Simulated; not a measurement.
# How long does r²SCAN take for CHFGaZn?

CHFGaZn (SMILES [F][Ga]1[CH][Zn]1) has 5 atoms, and is taken here as neutral and with spin multiplicity 2. A run at the r²SCAN-D4/def2-SVP level (96 basis functions) needed 4.8 s, on 2 threads of an Arm Neoverse V2. Every run below took under a minute.

Neighbour distances include: Zn–Ga 2.98 Å, Ga–F 1.82 Å, Ga–C 2.24 Å, Zn–C 1.95 Å. Single points, run with an electronic-structure code. Settings: unrestricted. Each run used 2 threads of an Arm Neoverse V2.

| Method | Basis | Energy (hartree) | Wall time | Notes |
| --- | --- | --- | --- | --- |
| r²SCAN-D4 | def2-SVP (96 functions) | −3842.00239 | 4.8 s | no search from other starts |
| HF | STO-3G (47 functions) | −3794.37458 | 12 s |  |

No ratio is drawn from the two times, since the runs differ in settings. ⟨S²⟩ of the unrestricted determinant reaches 2.65, against 0.75 for a pure spin state.

The r²SCAN-D4/def2-SVP run was launched with `dft run input.yaml --threads 2 --pin off --max-ram 4350MiB --events-out events.jsonl --progress --plain --runs-dir runs`.

Times are wall-clock times, each measured once on a shared host, where other jobs can slow it. The program was a development build of December 2026, and later builds may differ in speed. Unless noted, its times include a search for a lower state from other starts. The results hold for the settings shown, and need not be converged.
